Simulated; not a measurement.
# Timings for Sc5Al11N16: PBE and r²SCAN

The system is a periodic cell of composition Sc5Al11N16. A relaxation of cell and atoms at the r²SCAN level (32 atoms, 4×4×3 k mesh) needed 4.3 min, on 8 threads of an Arm Neoverse V2. Every run below took under five minutes.

Starting cell: 32 atoms, space group P1, edges of 6.440, 6.440 and 10.000 Å, angles of 90°, 90° and 120°, 11.22 Å³ per atom. Relaxations of cell and atoms, run with an electronic-structure code. Settings: a 4×4×3 k mesh; no spin polarisation.

| Method | Basis | Relaxed volume (Å³/atom) | Gap (eV) | Wall time | Hardware |
| --- | --- | --- | --- | --- | --- |
| PBE | PAW, 420 eV | 11.78 | 3.42 | 1.7 min | 8 threads, Intel Xeon 6975P-C (Granite Rapids) |
| r²SCAN | PAW, 500 eV | 11.55 | 4.04 | 4.3 min | 8 threads, Arm Neoverse V2 |

No ratio is drawn from the two times, since the runs differ in hardware and settings.

The r²SCAN run was launched with `dft run input.yaml --threads 8 --pin off --max-ram 20480MiB --backend cpu --events-out ev --progress --plain --runs-dir out`.

Each time is the wall time of a single run on a host shared with other jobs, which makes it rough. The times of the program are those of a development build of December 2026. Gaps are read on the k mesh, which can miss the band edges. The results hold for the settings shown, and need not be converged.
